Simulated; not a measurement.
# The cost of calculations on MgIn2Se4

The system is a crystal of composition MgIn2Se4. A relaxation of cell and atoms at the r²SCAN+rVV10 level (7 atoms, 6×6×6 k mesh) needed 69 s, on 4 threads of an Arm Neoverse V1.

Starting cell: 7 atoms, space group I422, edges of 6.150 Å, angles of 106.7°, 106.7° and 115.2°, 25.39 Å³ per atom. Relaxation of cell and atoms, computed with an electronic-structure code. Settings: plane waves to 500 eV with PAW; a 6×6×6 k mesh; no spin polarisation. r²SCAN+rVV10 took 69 s on 4 threads of an Arm Neoverse V1. Result: relaxed volume 25.87 Å³/atom, gap 0.45 eV.

Starting cell: 7 atoms, space group I422, edges of 6.402 Å, angles of 104°, 104° and 121.1°, 27.95 Å³ per atom. Relaxation of cell and atoms, run with an electronic-structure code. Settings: plane waves to 420 eV with PAW; a 4×4×4 k mesh; no spin polarisation. PBEsol took 20 s on 4 threads of an Arm Neoverse V1. Result: relaxed volume 25.39 Å³/atom, gap 0.02 eV.

The r²SCAN+rVV10 run was launched with `dft run input.yaml --threads 4 --pin off --max-ram 4608MiB --backend cpu --events-out ev --progress --plain --runs-dir out`.

Times are wall-clock times, each measured once on a shared host, where other jobs can slow it. The program was a development build of December 2026, and later builds may differ in speed. Gaps are read on the k mesh, which can miss the band edges. The results hold for the settings shown, and need not be converged.
